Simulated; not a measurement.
# Si4O3: results and run times by method

Si4O3 has 7 atoms, and is taken here as neutral and with spin multiplicity 1. A run at the PBE0-D4/def2-TZVP level (241 basis functions) finished in 4.3 s, on 4 threads of an Arm Neoverse V2. Every run below took under ten seconds.

Neighbour distances: Si–O 1.64 to 1.78 Å. Single points, run with an electronic-structure code. Settings: def2-TZVP (241 functions); no search from other starts. Hardware for each run: 4 threads of an Arm Neoverse V2.
- PBE-D4 (started from an earlier run): 2.5 s; energy −1383.08772 hartree, HOMO–LUMO gap 0.30 eV
- LC-ωPBE (started from an earlier run): 5.5 s; energy −1383.31445 hartree, HOMO–LUMO gap 6.08 eV
- PBE0-D4: 4.3 s; energy −1383.15943 hartree, HOMO–LUMO gap 1.82 eV

No ratio to PBE-D4 is drawn for LC-ωPBE or PBE0-D4, because of different settings or a start from an earlier run.

The PBE0-D4 run was launched with `dft run in.yaml --threads 4 --pin off --events-out ev --progress --plain --max-ram 4787MiB`.

Each time is the wall time of a single run on a shared host, where other jobs can slow it. The times of the program are those of a development build of December 2026. Results belong to these settings; their convergence is not shown here.
